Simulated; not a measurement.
# AlSi at 8 levels of theory: results, times and hardware

AlSi has 2 atoms, and is taken here with a charge of −1 and with spin multiplicity 3, which need not be its ground state. A run at the RPA@PBE/aug-cc-pVDZ level (54 basis functions) needed 8.5 s, on 1 thread of an AMD EPYC 7R13 (Zen 3).

Neighbour distances: Al–Si 2.21 Å. Single points, computed with an electronic-structure code. Settings: aug-cc-pVDZ (54 functions); unrestricted. Hardware for each run: 1 thread of an AMD EPYC 7R13 (Zen 3).

| Method | Energy (hartree) | Correlation energy (hartree) | Wall time | Notes |
| --- | --- | --- | --- | --- |
| PBE | −531.58666 | – | 6.5 s |  |
| r²SCAN | −531.81014 | – | 8.5 s | also forces |
| HF | −530.79301 | – | 3.4 s |  |
| B3LYP | −531.90171 | – | 5.5 s |  |
| BHLYP | −531.85849 | – | 5.5 s |  |
| PBE0 | −531.63128 | – | 4.7 s | also forces |
| B2PLYP | −531.61463 | – | 7.0 s | 10 frozen orbitals |
| RPA@PBE | −531.03850 | −0.26960 | 8.5 s | 10 frozen orbitals |

No ratio to PBE is drawn for the higher levels, because of different settings or searches for a lower state. The highest filled level lies above zero in at least one run, where the extra charge is then held only by the finite basis. ⟨S²⟩ of the unrestricted determinant reaches 2.16, against 2.00 for a pure spin state.

The RPA@PBE run was launched with `dft run in.yaml --threads 1 --pin off --events-out ev --progress --plain --max-ram 4096MiB --backend cpu`.

Times are wall-clock times, each measured once on a shared host, where other jobs can slow it. The program was a development build of December 2026, and later builds may differ in speed. Unless noted, its times include a search for a lower state from other starts. Results belong to these settings; their convergence is not shown here.
